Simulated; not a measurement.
# The cost of calculations on C3H6BI

C3H6BI has 11 atoms, and is taken here as neutral and with spin multiplicity 1. A run at the CCSD(T)/def2-TZVPP level (258 basis functions) took 5.1 min, on 4 threads of an Arm Neoverse V2. Every run below took under ten minutes.

Neighbour distances include: C–I 2.19 Å, B–I 2.58 Å, C–C 1.48 to 1.52 Å, B–C 1.51 to 1.55 Å. Single points, run with an electronic-structure code. Settings: core potential. Each run used 4 threads of an Arm Neoverse V2.

| Method | Basis | Energy (hartree) | Correlation energy (hartree) | HOMO–LUMO gap (eV) | Dipole (D) | Wall time | Notes |
| --- | --- | --- | --- | --- | --- | --- | --- |
| PBE-D4 | def2-TZVPP (258 functions) | −440.27318 | – | 3.52 | 1.39 | 3.1 s | also forces |
| r²SCAN-D4 | def2-TZVPP (258 functions) | −440.50878 | – | 3.99 | 1.49 | 6.0 s | also forces |
| B3LYP-D4 | def2-TZVPP (258 functions) | −440.59888 | – | 5.18 | 1.39 | 6.0 s | also forces |
| PBE0-D4 | def2-TZVPP (258 functions) | −440.32180 | – | 5.59 | – | 3.4 s |  |
| ωB97X-V | def2-TZVPP (258 functions) | −440.42951 | – | 9.96 | – | 9.0 s |  |
| B2PLYP | def2-TZVPP (258 functions) | −440.17236 | – | – | – | 7.5 s | 8 frozen orbitals |
| MP2 | def2-QZVPP (490 functions) | −439.75229 | −1.32132 | – | – | 29 s | 8 frozen orbitals |
| CCSD(T) | def2-TZVPP (258 functions) | −439.57702 | −1.15382 | – | – | 5.1 min | 8 frozen orbitals |

On like hardware and at like settings, r²SCAN-D4/def2-TZVPP took about 2.0 times as long as PBE-D4/def2-TZVPP, and B3LYP-D4/def2-TZVPP about 2.0 times. No ratio to PBE-D4/def2-TZVPP is drawn for the other higher levels, since the runs differ in settings.

The CCSD(T)/def2-TZVPP run was launched with `dft run in.yaml --threads 4 --pin off --events-out ev --progress --plain --max-ram 10444MiB`.

Each time is the wall time of a single run on a shared host, where other jobs can slow it. The times of the program are those of a development build of December 2026. Unless noted, its times include a search for a lower state from other starts. The results hold for the settings shown, and need not be converged.
